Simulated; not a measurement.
# How long does r²SCAN take for CH6AlN?

CH6AlN has 9 atoms, and is taken here as neutral and with spin multiplicity 1. A run at the r²SCAN-D4/def2-SVP level (76 basis functions) needed 3.9 s, on 1 thread of an AMD EPYC (Zen 3). Every run below took under ten seconds.

Neighbour distances: Al–C 2.12 Å, C–N 1.16 Å, Al–H 1.56 to 1.59 Å, N–H 1.00 Å. No bond of normal length joins CH4AlN, H and H, which come within 0.82 Å. Single points, computed with an electronic-structure code. Each run used 1 thread of an AMD EPYC (Zen 3).

| Method | Basis | Energy (hartree) | Wall time | Notes |
| --- | --- | --- | --- | --- |
| r²SCAN-D4 | def2-SVP (76 functions) | −338.53939 | 3.9 s | no search from other starts |
| HF | STO-3G (25 functions) | −333.47895 | 0.44 s |  |

No ratio is drawn from the two times, since the runs differ in settings.

The r²SCAN-D4/def2-SVP run was launched with `dft run input.yaml --threads 1 --pin off --max-ram 2610MiB --events-out events.jsonl --progress --plain --runs-dir runs`.

Times are wall-clock times, each measured once on a host shared with other jobs, which makes it rough. The program was a development build of December 2026, and later builds may differ in speed. Unless noted, its times include a search for a lower state from other starts. Results belong to these settings; their convergence is not shown here.
